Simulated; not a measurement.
# How long does r²SCAN take for Zr3TiN4?

The system is a crystal of composition Zr3TiN4. A run at the r²SCAN level (8 atoms, 12×12×4 k mesh) needed 46 s, on 4 threads of an Arm Neoverse V1. Every run below took under a minute.

Cell: 8 atoms, space group P4/mmm, edges of 3.204, 3.204 and 9.033 Å, angles of 90°, 11.59 Å³ per atom. Single points with forces and stress, run with an electronic-structure code. Settings: no spin polarisation. Each one ran with 4 threads of an Arm Neoverse V1.
- PBE (plane waves to 420 eV with PAW; 6×6×2 mesh): 1.4 s; no gap, pressure −0.1 GPa, largest force 0.032 eV/Å
- r²SCAN (plane waves to 500 eV with PAW; 12×12×4 mesh; also bands on a path, DOS, Bader charges, populations and fields on a grid): 46 s; no gap, pressure −1.7 GPa, largest force 0.075 eV/Å

No ratio is drawn from the two times, since the runs differ in settings.

The r²SCAN run was launched with `dft run input.yaml --threads 4 --pin off --max-ram 8192MiB --backend cpu --events-out ev --progress --plain --runs-dir out`.

Each time is the wall time of a single run on a shared host, where other jobs can slow it. The program was a development build of December 2026, and later builds may differ in speed. The results hold for the settings shown, and need not be converged.
